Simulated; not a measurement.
What PBE and CCSD(T) cost for C2H6SeSi2

C2H6SeSi2 (SMILES [SiH3]C1=C[Se][SiH2]1) has 11 atoms, and is taken here as neutral and with spin multiplicity 1. A run at the CCSD(T)/def2-TZVPP level (278 basis functions) needed 9.2 min, on 4 threads of an Arm Neoverse N1. Every run below took under ten minutes.

Neighbour distances include: Si–Se 2.31 Å, C–Se 1.93 Å, Si–C 1.85 Å, C–C 1.35 Å. Single points, run with an electronic-structure code. Each one ran with 4 threads of an Arm Neoverse N1.

Method     Basis                       Energy (hartree)  Correlation energy (hartree)  HOMO–LUMO gap (eV)  Dipole (D)  Wall time  Notes
PBE-D4     def2-TZVPP (278 functions)  −3059.63351       –                             3.58                0.38        6.0 s      also forces
r²SCAN-D4  def2-TZVPP (278 functions)  −3060.28237       –                             3.93                0.49        13 s       also forces
PBE0-D4    def2-TZVPP (278 functions)  −3059.77629       –                             5.51                –           8.5 s
ωB97M-V    def2-TZVPP (278 functions)  −3060.17316       –                             9.60                0.59        31 s       also forces
ωB97X-V    def2-TZVPP (278 functions)  −3060.05655       –                             9.84                –           21 s
B2PLYP     def2-TZVPP (278 functions)  −3059.69792       –                             –                   –           15 s       21 frozen orbitals
MP2        def2-QZVPP (523 functions)  −3058.21394       −1.17173                      –                   –           63 s       21 frozen orbitals
CCSD(T)    def2-TZVPP (278 functions)  −3057.88933       −0.91556                      –                   –           9.2 min    21 frozen orbitals

At the same numerical settings on the same kind of machine, r²SCAN-D4/def2-TZVPP took about 2.1 times as long as PBE-D4/def2-TZVPP, and ωB97M-V/def2-TZVPP about 5.1 times. No ratio to PBE-D4/def2-TZVPP is drawn for the other higher levels, since the runs differ in settings.

The CCSD(T)/def2-TZVPP run was launched with:
    dft run in.yaml --threads 4 --pin off --events-out ev --progress --plain --max-ram 10444MiB

Each time is the wall time of a single run on a shared host, where other jobs can slow it. The times of the program are those of a development build of December 2026. Unless noted, its times include a search for a lower state from other starts. Results belong to these settings; their convergence is not shown here.
